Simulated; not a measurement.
# How long does r²SCAN take for Si2H2Cl2?

Si2H2Cl2 (SMILES Cl.[SiH]#[Si]Cl) has 6 atoms, and is taken here as neutral and with spin multiplicity 1. A run at the r²SCAN-D4/def2-SVP level (82 basis functions) finished in 0.97 s, on 2 threads of an Intel Xeon 6975P-C (Granite Rapids). Every run below took under ten seconds.

Neighbour distances: Si–Cl 2.24 Å, Si–Si 2.28 Å, Cl–H 1.30 Å, Si–H 1.51 Å. No bond of normal length joins Si2HCl and HCl, which come within 2.08 Å. Single points, run with an electronic-structure code. Hardware for each run: 2 threads of an Intel Xeon 6975P-C (Granite Rapids).
- r²SCAN-D4 (def2-SVP, 82 functions; no search from other starts): 0.97 s; energy −1499.93237 hartree, HOMO–LUMO gap 1.17 eV
- HF (STO-3G, 38 functions): 0.16 s; energy −1481.44005 hartree

No ratio is drawn from the two times, since the runs differ in settings.

The r²SCAN-D4/def2-SVP run was launched with `dft run input.yaml --threads 2 --pin off --max-ram 4350MiB --events-out events.jsonl --progress --plain --runs-dir runs`.

Each time is the wall time of a single run on a host shared with other jobs, which makes it rough. The program was a development build of December 2026, and later builds may differ in speed. Unless noted, its times include a search for a lower state from other starts. The results hold for the settings shown, and need not be converged.
